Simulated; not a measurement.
# How long does CCSD(T) take for BSiH3O?

BSiH3O has 6 atoms, and is taken here as neutral and with spin multiplicity 1. A run at the CCSD(T)/def2-TZVPP level (146 basis functions) finished in 12 s, on 2 threads of an Arm Neoverse V1. Every run below took under a minute.

Neighbour distances: Si–O 1.50 Å, B–Si 1.97 Å, B–H 1.21 Å. Single points, computed with an electronic-structure code. Settings: def2-TZVPP (146 functions). Hardware for each run: 2 threads of an Arm Neoverse V1.

| Method | Energy (hartree) | Correlation energy (hartree) | HOMO–LUMO gap (eV) | Wall time | Notes |
| --- | --- | --- | --- | --- | --- |
| PBE-D4 | −391.13621 | – | – | 1.3 s |  |
| r²SCAN-D4 | −391.31852 | – | – | 2.9 s |  |
| B3LYP-D4 | −391.43450 | – | – | 1.7 s |  |
| PBE0-D4 | −391.15829 | – | 7.54 | 1.5 s |  |
| ωB97M-V | −391.34052 | – | – | 5.5 s |  |
| CCSD(T) | −390.75137 | −0.51723 | – | 12 s | 7 frozen orbitals |

At the same numerical settings on the same kind of machine, r²SCAN-D4 took about 2.2 times as long as PBE-D4, ωB97M-V about 4.2 times and CCSD(T) about 9.2 times.

The CCSD(T) run was launched with `dft run in.yaml --threads 2 --pin off --events-out ev --progress --plain --max-ram 4352MiB`.

Each time is the wall time of a single run on a host shared with other jobs, which makes it rough. The times of the program are those of a development build of December 2026. Unless noted, its times include a search for a lower state from other starts. Results belong to these settings; their convergence is not shown here.
